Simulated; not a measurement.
# The cost of calculations on C4HF

C4HF (SMILES C#CC#CF) has 6 atoms, and is taken here as neutral and with spin multiplicity 3, which need not be its ground state. A run at the PBE0/def2-TZVPD level (196 basis functions) needed 26 s, on 2 threads of an Intel Xeon at 2.7 GHz. Every run below took under a minute.

Neighbour distances: C–F 1.27 Å, C–C 1.21 to 1.37 Å, C–H 1.07 Å. Single point, run with an electronic-structure code. Settings: def2-TZVPD (196 functions); unrestricted. PBE0 took 26 s on 2 threads of an Intel Xeon at 2.7 GHz. Result: energy −252.35801 hartree.

Another geometry was used too. Neighbour distances: C–F 1.28 Å, C–C 1.20 to 1.36 Å, C–H 1.05 Å. Single point, run with an electronic-structure code. Settings: def2-SVP (75 functions); unrestricted; no search from other starts. r²SCAN-D4 took 9.0 s on 2 threads of an Intel Xeon at 2.7 GHz. Result: energy −252.21473 hartree.

The PBE0/def2-TZVPD run was launched with `dft run input.yaml --threads 2 --pin off --max-ram 4350MiB --events-out events.jsonl --progress --plain --runs-dir runs`.

Each time is the wall time of a single run on a host shared with other jobs, which makes it rough. The program was a development build of December 2026, and later builds may differ in speed. Unless noted, its times include a search for a lower state from other starts. Results belong to these settings; their convergence is not shown here.
